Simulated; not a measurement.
# What HF and r²SCAN cost for C5H7NSSi

C5H7NSSi (SMILES N#CC1=C(S[SiH3])CC1) has 15 atoms, and is taken here as neutral and with spin multiplicity 1. A run at the r²SCAN-D4/def2-SVP level (155 basis functions) finished in 2.4 s, on 4 threads of an Arm Neoverse V1. Every run below took under ten seconds.

Neighbour distances include: Si–S 2.16 Å, C–S 1.73 Å, C–N 1.15 Å, C–C 1.35 to 1.55 Å. Single points, computed with an electronic-structure code. Hardware for each run: 4 threads of an Arm Neoverse V1.

| Method | Basis | Energy (hartree) | Wall time | Notes |
| --- | --- | --- | --- | --- |
| r²SCAN-D4 | def2-SVP (155 functions) | −936.53127 | 2.4 s | no search from other starts |
| HF | STO-3G (55 functions) | −923.58260 | 0.24 s |  |

No cost ratio is given, since the runs differ in settings.

The r²SCAN-D4/def2-SVP run was launched with `dft run input.yaml --threads 4 --pin off --max-ram 7830MiB --events-out events.jsonl --progress --plain --runs-dir runs`.

Each time is the wall time of a single run on a shared host, where other jobs can slow it. The times of the program are those of a development build of December 2026. Unless noted, its times include a search for a lower state from other starts. The results hold for the settings shown, and need not be converged.
